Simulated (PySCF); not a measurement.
# What M06-L and PBE0 cost for C2GdO4

C2GdO4 has 7 atoms, and is taken here with a charge of +1 and with spin multiplicity 1. A run at the PBE0 level (117 basis functions) took 7.7 s in PySCF, on 2 threads of an Arm Neoverse V1, building on an earlier run.

Neighbour distances: Gd–O 2.03 Å, Gd–C 2.99 Å, C–O 1.18 to 1.38 Å, C–C 1.58 Å. Single points with forces, computed with PySCF 2.14.0. Settings: Gd lcecp-1-SVP with ECP53, O def2-SVP, C def2-SVP (117 functions); density fitting; 7 f electrons in the core, outside the multiplicity; started from an earlier run. Each run used 2 threads of an Arm Neoverse V1.

| Method | Energy (hartree) | HOMO–LUMO gap (eV) | Wall time |
| --- | --- | --- | --- |
| M06-L | −412.54858 | 2.96 | 11 s |
| HF | −410.22313 | 9.93 | 3.8 s |
| PBE0 | −412.17285 | 4.09 | 7.7 s |
| TPSSh | −412.58220 | 3.05 | 10 s |

No ratio to M06-L is drawn for PBE0 or TPSSh, because of a start from an earlier run.

The PBE0 run was launched with `OMP_NUM_THREADS=2 python run.py`.

Each time is the wall time of a single run on a host shared with other jobs, which makes it rough. Results belong to these settings; their convergence is not shown here.
